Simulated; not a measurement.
# Mo24AgS48 at 3 levels of theory: results, times and hardware

The system is a supercell of composition Mo24AgS48 with a charge of +1 per cell. A run at the HSE06 level (73 atoms, 1×1×1 shifted k mesh) took 29 s, on one NVIDIA H100 GPU and 4 threads of an AMD EPYC 7R13 (Zen 3), building on an earlier run. Every run below took under a minute.

Cell: 73 atoms, edges of 10.816, 10.816 and 12.083 Å, angles of 90°, 90° and 120°, 16.77 Å³ per atom. Single points with forces, computed with an electronic-structure code. Settings: no spin polarisation. Hardware for each run: one NVIDIA H100 GPU and 4 threads of an AMD EPYC 7R13 (Zen 3).

| Method | Basis | k mesh | Gap (eV) | Largest force (eV/Å) | Wall time | Notes |
| --- | --- | --- | --- | --- | --- | --- |
| PBE | PAW (an earlier set), 420 eV | 2×2×2 shifted | 1.02 | 0.051 | 12 s | started from an earlier run; also populations and analysis of states |
| r²SCAN | PAW (an earlier set), 500 eV | 1×1×1 shifted | 1.71 | 0.237 | 8.1 s |  |
| HSE06 | PAW (an earlier set), 420 eV | 1×1×1 shifted | 2.21 | 0.567 | 29 s | started from an earlier run; also populations and analysis of states |

No ratio to PBE is drawn for r²SCAN or HSE06, since the runs differ in settings.

Each time is the wall time of a single run on a shared host, where other jobs can slow it. Other jobs may have used the GPU too. The times of the program are those of a development build of December 2026. Gaps lie between the cell's highest filled and lowest empty level on the k mesh. Results belong to these settings; their convergence is not shown here.
